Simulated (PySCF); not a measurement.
C2H5F2Ge at 7 levels of theory: results, times and hardware

C2H5F2Ge (SMILES C[C](F)(F)[GeH2-]) has 10 atoms, and is taken here with a charge of −1 and with spin multiplicity 1. A run at the CCSD/pcseg-1 level (108 basis functions) finished in 48 s in PySCF, on 1 thread of an Intel Xeon at 2.7 GHz.

Neighbour distances include: Ge–C 2.10 Å, C–F 1.39 to 1.41 Å, C–C 1.51 Å, Ge–H 1.64 to 1.67 Å. Single points, run with PySCF 2.14.0. Hardware for each run: 1 thread of an Intel Xeon at 2.7 GHz.

Method  Basis                     Energy (hartree)  Correlation energy (hartree)  HOMO–LUMO gap (eV)  Wall time  Notes
SVWN5   cc-pVDZ (108 functions)   −2350.73545       –                             4.41                35 s       also forces
r²SCAN  pcseg-1 (108 functions)   −2355.48346       –                             4.96                90 s       also forces
HF      def2-SVP (113 functions)  −2352.38448       –                             11.52               16 s       also forces
B3LYP   6-31G* (105 functions)    −2355.67734       –                             5.87                52 s       Cartesian functions; also forces
PBE0    def2-SVP (113 functions)  −2354.89436       –                             6.31                53 s       also forces
MP2     3-21G (68 functions)      −2341.80388       −0.46547                      –                   6.9 s      13 frozen orbitals; also forces
CCSD    pcseg-1 (108 functions)   −2353.31798       −0.80323                      –                   48 s       13 frozen orbitals

On like hardware and at like settings, PBE0/def2-SVP took about 3.3 times as long as HF/def2-SVP. No ratio to HF/def2-SVP is drawn for B3LYP/6-31G*, MP2/3-21G or CCSD/pcseg-1, since the runs differ in settings. The highest filled level lies above zero in at least one run, where the extra charge is then held only by the finite basis.

The CCSD/pcseg-1 run was launched with:
    OMP_NUM_THREADS=1 python run.py

Each time is the wall time of a single run on a host shared with other jobs, which makes it rough. Results belong to these settings; their convergence is not shown here.
